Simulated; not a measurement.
Timings for C3H9GeO3: PBE, CCSD(T) and more

C3H9GeO3 has 16 atoms, and is taken here as neutral and with spin multiplicity 2. A run at the CCSD(T)/def2-SVP level (146 basis functions) finished in 43 s, on 8 threads of an Intel Xeon 6975P-C (Granite Rapids). Every run below took under a minute.

Neighbour distances: Ge–O 1.78 Å, C–O 1.40 Å, C–H 1.10 to 1.11 Å. Single points, run with an electronic-structure code. Settings: unrestricted. Each one ran with 8 threads of an Intel Xeon 6975P-C (Granite Rapids).

Method     Basis                     Energy (hartree)  Dipole (D)  Wall time  Notes
LDA        def2-TZVPP                −2416.66325       0.00        2.1 s      also forces
PBE-D4     def2-TZVPP                −2421.85165       0.07        2.7 s      also forces
B97M-V     def2-TZVPP                −2422.09906       0.20        8.6 s      also forces
r²SCAN-D4  def2-TZVPP                −2422.36913       0.16        4.9 s      also forces
B3LYP-D4   def2-TZVPP                −2422.63114       0.28        6.3 s      also forces
PBE0-D4    def2-TZVPP                −2421.91479       0.31        5.6 s      also forces
ωB97M-V    def2-TZVPP                −2422.30477       0.46        12 s       also forces
B2PLYP     def2-TZVPP                −2421.93179       –           7.9 s
MP2        def2-TZVPP                −2420.41812       –           5.7 s
CCSD(T)    def2-SVP (146 functions)  −2419.54620       –           43 s

No ratio to PBE-D4/def2-TZVPP is drawn for the higher levels, because of different settings or searches for a lower state.

The CCSD(T)/def2-SVP run was launched with:
    dft run input.yaml --threads 8 --pin off --max-ram 18432MiB --backend cpu --events-out ev --progress --plain --runs-dir out

Each time is the wall time of a single run on a shared host, where other jobs can slow it. The program was a development build of December 2026, and later builds may differ in speed. Unless noted, its times include a search for a lower state from other starts. Results belong to these settings; their convergence is not shown here.
